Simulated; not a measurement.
# LaYO at 2 levels of theory: results, times and hardware

The system is a crystal of composition LaYO. A run at the r²SCAN level (6 atoms, 10×10×4 k mesh) took 89 s, on 1 thread of an Intel Xeon Platinum 8559C (Emerald Rapids). Every run below took under five minutes.

Cell: 6 atoms, space group P4/nmm, edges of 3.738, 3.738 and 9.699 Å, angles of 90°, 22.59 Å³ per atom. Single points with forces, stress, bands on a path, DOS, Bader charges, populations and fields on a grid, run with an electronic-structure code. Settings: a 10×10×4 k mesh; no spin polarisation. Hardware for each run: 1 thread of an Intel Xeon Platinum 8559C (Emerald Rapids).
- PBE (plane waves to 420 eV with PAW): 64 s; no gap, pressure 0.0 GPa, largest force 0.003 eV/Å
- r²SCAN (plane waves to 500 eV with PAW): 89 s; no gap, pressure −0.1 GPa, largest force 0.140 eV/Å

No cost ratio is given, since the runs differ in settings.

The r²SCAN run was launched with `dft run input.yaml --threads 1 --pin off --max-ram 2560MiB --backend cpu --events-out ev --progress --plain --runs-dir out`.

Times are wall-clock times, each measured once on a shared host, where other jobs can slow it. The times of the program are those of a development build of December 2026. Results belong to these settings; their convergence is not shown here.
